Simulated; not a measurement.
C2H6Cu: results and run times by method

C2H6Cu has 9 atoms, and is taken here with a charge of +1 and with spin multiplicity 1. A run at the PBE0-D4/def2-TZVP level (143 basis functions) finished in 1.6 s, on 4 threads of an Arm Neoverse V1.

Neighbour distances: Cu–C 1.93 Å, C–H 1.10 Å. Single points, computed with an electronic-structure code. Settings: def2-TZVP (143 functions); no search from other starts. Each one ran with 4 threads of an Arm Neoverse V1.

Method     Energy (hartree)  HOMO–LUMO gap (eV)  Wall time  Notes
PBE-D4     −1719.58606       –                   1.2 s      started from an earlier run
r²SCAN-D4  −1719.87856       –                   2.9 s      started from an earlier run
PBE0-D4    −1719.58306       0.74                1.6 s

No ratio to PBE-D4 is drawn for r²SCAN-D4 or PBE0-D4, because of different settings or a start from an earlier run.

The PBE0-D4 run was launched with:
    dft run in.yaml --threads 4 --pin off --events-out ev --progress --plain --max-ram 3916MiB

Each time is the wall time of a single run on a host shared with other jobs, which makes it rough. The times of the program are those of a development build of December 2026. The results hold for the settings shown, and need not be converged.
